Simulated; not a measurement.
# What BLYP and CCSD(T) cost for CH3Cl3FMoN

CH3Cl3FMoN (SMILES C[N]=[Mo]([F])([Cl])([Cl])[Cl]) has 10 atoms, and is taken here as neutral and with spin multiplicity 1. A run at the CCSD(T)/def2-TZVPP level (317 basis functions) needed 22 s, on one NVIDIA H100 GPU and 2 threads of an AMD EPYC 7R13 (Zen 3). Every run below took under a minute.

Neighbour distances include: Mo–Cl 2.29 to 2.30 Å, Mo–F 1.86 Å, Mo–N 1.67 Å, C–N 1.41 Å. Single points, computed with an electronic-structure code. Settings: core potential. Each run used one NVIDIA H100 GPU and 2 threads of an AMD EPYC 7R13 (Zen 3).

| Method | Basis | Energy (hartree) | Correlation energy (hartree) | HOMO–LUMO gap (eV) | Dipole (D) | Wall time | Notes |
| --- | --- | --- | --- | --- | --- | --- | --- |
| BLYP-D4 | def2-TZVPP (317 functions) | −1643.62905 | – | 2.07 | – | 16 s |  |
| revPBE-D4 | def2-TZVPP (317 functions) | −1643.44465 | – | 2.12 | – | 14 s |  |
| B97M-V | def2-TZVPP (317 functions) | −1643.26431 | – | 2.47 | – | 15 s |  |
| r²SCAN-D4 | def2-TZVPP (317 functions) | −1643.52666 | – | 2.37 | 4.54 | 13 s | also forces |
| BHLYP-D4 | def2-TZVPP (317 functions) | −1643.41269 | – | 6.06 | – | 11 s |  |
| HSE06-D4 | def2-TZVPP (317 functions) | −1642.94938 | – | 3.26 | – | 14 s |  |
| PBE0-D4 | def2-TZVPP (317 functions) | −1642.98188 | – | 4.03 | – | 14 s |  |
| B2PLYP | def2-TZVPP (317 functions) | −1643.05378 | – | – | – | 17 s | 18 frozen orbitals |
| MP2 | def2-QZVPP (552 functions) | −1641.80733 | −1.98848 | – | – | 19 s | 18 frozen orbitals |
| RPA@PBE | def2-TZVPP (317 functions) | −1642.35888 | −2.71335 | – | – | 18 s | 18 frozen orbitals |
| CCSD(T) | def2-TZVPP (317 functions) | −1641.66235 | −1.89743 | – | – | 22 s | 18 frozen orbitals |

No ratio to BLYP-D4/def2-TZVPP is drawn for the higher levels, because of different settings or a GPU on a shared host. A busy host probably lengthened several of these runs.

The CCSD(T)/def2-TZVPP run was launched with `dft run in.yaml --threads 2 --pin off --events-out ev --progress --plain --max-ram 32768MiB --backend cuda --devices 0, --max-vram 18GiB`.

Times are wall-clock times, each measured once on a shared host, where other jobs can slow it. Other jobs may have used the GPU too. The times of the program are those of a development build of December 2026. Unless noted, its times include a search for a lower state from other starts. The results hold for the settings shown, and need not be converged.
